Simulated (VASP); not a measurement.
# Timings for Ti8Al24O: PBE and r²SCAN

The system is a supercell of composition Ti8Al24O. A run at the r²SCAN level (33 atoms, 2×2×2 k mesh) took 32 min in VASP, with 1 MPI rank on an AMD EPYC (Zen 5).

Cell: 33 atoms, edges of 7.690, 7.690 and 8.624 Å, angles of 90°, 15.45 Å³ per atom. Single points with forces and stress, computed with VASP 6.6.1. Settings: no spin polarisation.
- PBE (plane waves to 520 eV with PAW (Al, O, Ti_sv); 3×3×3 mesh; also fields on a grid): 26 min with 1 MPI rank on an Intel Xeon Platinum 8488C (Sapphire Rapids); no gap, pressure 1.7 GPa, largest force 0.097 eV/Å
- r²SCAN (plane waves to 580 eV with PAW (Al, O, Ti_sv); 2×2×2 mesh): 32 min with 1 MPI rank on an AMD EPYC (Zen 5); no gap, pressure −0.5 GPa, largest force 0.268 eV/Å

No ratio is drawn from the two times, since the runs differ in hardware and settings. The time of r²SCAN includes a first step with PBE, which took 14 min.

Each step of the r²SCAN run was launched with `mpirun -np 1 vasp_std > vasp.out`.

Times are wall-clock times, each measured once on a host shared with other jobs, which makes it rough. The results hold for the settings shown, and need not be converged.
